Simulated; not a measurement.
What PBE and PBE0 cost for B8N

B8N has 9 atoms, and is taken here as neutral and with spin multiplicity 2. A run at the PBE0-D4/def2-TZVP level (279 basis functions) finished in 7.5 s, on 4 threads of an Intel Xeon Platinum 8488C (Sapphire Rapids). Every run below took under ten seconds.

Neighbour distances: B–N 1.33 Å, B–B 1.58 to 1.95 Å. Single points, computed with an electronic-structure code. Settings: def2-TZVP (279 functions); unrestricted; no search from other starts. Each run used 4 threads of an Intel Xeon Platinum 8488C (Sapphire Rapids).

Method     Energy (hartree)  Wall time  Notes
PBE-D4     −253.10810        3.8 s      started from an earlier run
r²SCAN-D4  −253.31573        6.5 s      started from an earlier run
PBE0-D4    −253.13052        7.5 s

No ratio to PBE-D4 is drawn for r²SCAN-D4 or PBE0-D4, because of different settings or a start from an earlier run.

The PBE0-D4 run was launched with:
    dft run in.yaml --threads 4 --pin off --events-out ev --progress --plain --max-ram 4787MiB

Each time is the wall time of a single run on a shared host, where other jobs can slow it. The program was a development build of December 2026, and later builds may differ in speed. The results hold for the settings shown, and need not be converged.
